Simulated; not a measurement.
# InSi15C16H at 4 levels of theory: results, times and hardware

The system is a supercell of composition InSi15C16H with a charge of −1 per cell. A run at the HSE06 level (33 atoms, 1×1×1 shifted k mesh) took 35 s, on 8 threads of an Intel Xeon at 2.7 GHz, building on an earlier run.

Cell: 33 atoms, edges of 6.188, 6.188 and 10.129 Å, angles of 90°, 90° and 120°, 10.18 Å³ per atom. Single points with forces, computed with an electronic-structure code. Settings: a 1×1×1 shifted k mesh; spin-polarised; total moment held. Each one ran with 8 threads of an Intel Xeon at 2.7 GHz.

| Method | Basis | Gap (eV) | Largest force (eV/Å) | Net moment (μB) | Wall time | Notes |
| --- | --- | --- | --- | --- | --- | --- |
| LDA | PAW (an earlier set), 420 eV | 0.15 | 0.276 | 1.00 | 5.6 s |  |
| PBE | PAW (an earlier set), 550 eV | 0.30 | 0.021 | 1.00 | 6.2 s |  |
| r²SCAN | PAW (an earlier set), 500 eV | 0.43 | 0.407 | 1.00 | 9.8 s |  |
| HSE06 | PAW (an earlier set), 420 eV | – | 0.209 | – | 35 s | started from an earlier run; also populations, field gradients and analysis of states |

No ratio to PBE is drawn for r²SCAN or HSE06, since the runs differ in settings. At one k point in this cell, the results of HSE06 may be off.

The HSE06 run was launched with `dft run input.yaml --threads 8 --pin off --max-ram 19783MiB --backend cpu --events-out ev --progress --plain --runs-dir out`.

Each time is the wall time of a single run on a host shared with other jobs, which makes it rough. The program was a development build of December 2026, and later builds may differ in speed. With spin, its times can include a search for a lower state. Gaps lie between the cell's highest filled and lowest empty level on the k mesh. The 1×1×1 mesh is coarse, and a denser one would cost more. Results belong to these settings; their convergence is not shown here.
